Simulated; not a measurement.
Sr3Hg2 at 2 levels of theory: results, times and hardware

The system is a crystal of composition Sr3Hg2. A relaxation of cell and atoms at the r²SCAN level (10 atoms, 4×4×8 k mesh) needed 9.2 min, on 1 thread of an Arm Neoverse V2. Every run below took under ten minutes.

Starting cell: 10 atoms, space group P4/mbm, edges of 9.012, 9.012 and 4.494 Å, angles of 90°, 36.50 Å³ per atom. Relaxations of cell and atoms, computed with an electronic-structure code. Settings: a 4×4×8 k mesh; no spin polarisation. Each one ran with 1 thread of an Arm Neoverse V2.

Method  Basis        Relaxed volume (Å³/atom)  Gap (eV)  Wall time
PBE     PAW, 420 eV  37.31                     none      4.2 min
r²SCAN  PAW, 500 eV  36.38                     none      9.2 min

No ratio is drawn from the two times, since the runs differ in settings.

The r²SCAN run was launched with:
    dft run input.yaml --threads 1 --pin off --max-ram 2560MiB --backend cpu --events-out ev --progress --plain --runs-dir out

Each time is the wall time of a single run on a host shared with other jobs, which makes it rough. The times of the program are those of a development build of December 2026. Results belong to these settings; their convergence is not shown here.
